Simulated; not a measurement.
# InNH4Cl4 at 2 levels of theory: results, times and hardware

The system is a crystal of composition InNH4Cl4. A run at the r²SCAN level (20 atoms, 6×6×6 k mesh) took 2.9 min, on 1 thread of an Arm Neoverse V2. Every run below took under five minutes.

Cell: 20 atoms, space group I4_1/a, edges of 9.322 Å, angles of 134.8°, 134.8° and 65.8°, 20.08 Å³ per atom. Single points with forces, stress, populations and field gradients, computed with an electronic-structure code. Settings: a 6×6×6 k mesh; no spin polarisation. Hardware for each run: 1 thread of an Arm Neoverse V2.
- PBE (plane waves to 420 eV with PAW): 80 s; gap 3.60 eV, pressure 0.4 GPa, largest force 0.099 eV/Å
- r²SCAN (plane waves to 500 eV with PAW): 2.9 min; gap 4.18 eV, pressure −1.2 GPa, largest force 0.271 eV/Å

No cost ratio is given, since the runs differ in settings.

The r²SCAN run was launched with `dft run input.yaml --threads 1 --pin off --max-ram 2560MiB --backend cpu --events-out ev --progress --plain --runs-dir out`.

Each time is the wall time of a single run on a shared host, where other jobs can slow it. The times of the program are those of a development build of December 2026. Gaps are read on the k mesh, which can miss the band edges. Results belong to these settings; their convergence is not shown here.
